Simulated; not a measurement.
# GeH4S2 at 11 levels of theory: results, times and hardware

GeH4S2 (SMILES S[S][GeH3]) has 7 atoms, and is taken here as neutral and with spin multiplicity 1. A run at the CCSD(T)/def2-TZVPP level (188 basis functions) took 1.9 min, on 2 threads of an Intel Xeon at 2.5 GHz.

Neighbour distances: Ge–S 2.23 Å, S–S 2.06 Å, Ge–H 1.53 to 1.54 Å, S–H 1.35 Å. Single points, computed with an electronic-structure code. Each run used 2 threads of an Intel Xeon at 2.5 GHz.

| Method | Basis | Energy (hartree) | Correlation energy (hartree) | HOMO–LUMO gap (eV) | Dipole (D) | Wall time | Notes |
| --- | --- | --- | --- | --- | --- | --- | --- |
| LDA | def2-TZVPP (188 functions) | −2869.90162 | – | 3.90 | – | 5.5 s |  |
| revPBE-D4 | def2-TZVPP (188 functions) | −2875.54535 | – | 4.02 | – | 7.0 s |  |
| B97M-V | def2-TZVPP (188 functions) | −2875.24440 | – | 4.62 | – | 19 s |  |
| r²SCAN-D4 | def2-TZVPP (188 functions) | −2875.76966 | – | 4.44 | 1.47 | 14 s | also forces |
| HSE06-D4 | def2-TZVPP (188 functions) | −2875.28188 | – | 5.37 | – | 11 s |  |
| LC-ωPBE | def2-TZVPP (188 functions) | −2875.33224 | – | 11.14 | – | 10 s |  |
| PBE0-D4 | def2-TZVPP (188 functions) | −2875.29669 | – | 6.15 | – | 11 s |  |
| B2PLYP | def2-TZVPP (188 functions) | −2875.20442 | – | – | – | 18 s | 19 frozen orbitals |
| MP2 | def2-QZVPP (349 functions) | −2873.77504 | −0.91202 | – | – | 55 s | 19 frozen orbitals |
| RPA@PBE | def2-TZVPP (188 functions) | −2873.77680 | −1.03758 | – | – | 9.1 s | 19 frozen orbitals |
| CCSD(T) | def2-TZVPP (188 functions) | −2873.48532 | −0.68738 | – | – | 1.9 min | 19 frozen orbitals |

On like hardware and at like settings, B2PLYP/def2-TZVPP took about 2.6 times as long as revPBE-D4/def2-TZVPP, RPA@PBE/def2-TZVPP about 1.3 times and CCSD(T)/def2-TZVPP about 16 times. No ratio to revPBE-D4/def2-TZVPP is drawn for r²SCAN-D4/def2-TZVPP or MP2/def2-QZVPP, since the runs differ in settings.

The CCSD(T)/def2-TZVPP run was launched with `dft run in.yaml --threads 2 --pin off --events-out ev --progress --plain --max-ram 4352MiB`.

Times are wall-clock times, each measured once on a host shared with other jobs, which makes it rough. The program was a development build of December 2026, and later builds may differ in speed. Unless noted, its times include a search for a lower state from other starts. The results hold for the settings shown, and need not be converged.
